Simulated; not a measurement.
# The cost of calculations on CH6CuOP

CH6CuOP has 10 atoms, and is taken here as neutral and with spin multiplicity 3, which need not be its ground state. A run at the PBE0-D4/def2-TZVP level (180 basis functions) finished in 38 s, on 4 threads of an AMD EPYC 7571. Every run below took under a minute.

Neighbour distances include: Cu–P 2.15 Å, Cu–O 1.78 Å, C–O 1.37 Å, P–H 1.42 Å. Single points, computed with an electronic-structure code. Settings: def2-TZVP (180 functions); unrestricted; no search from other starts. Hardware for each run: 4 threads of an AMD EPYC 7571.
- PBE-D4 (started from an earlier run): 18 s; energy −2098.20743 hartree
- r²SCAN-D4 (started from an earlier run): 58 s; energy −2098.64191 hartree
- PBE0-D4: 38 s; energy −2098.22727 hartree

No ratio to PBE-D4 is drawn for r²SCAN-D4 or PBE0-D4, because of different settings or a start from an earlier run.

The PBE0-D4 run was launched with `dft run in.yaml --threads 4 --pin off --events-out ev --progress --plain --max-ram 3916MiB`.

Times are wall-clock times, each measured once on a host shared with other jobs, which makes it rough. The times of the program are those of a development build of December 2026. Results belong to these settings; their convergence is not shown here.
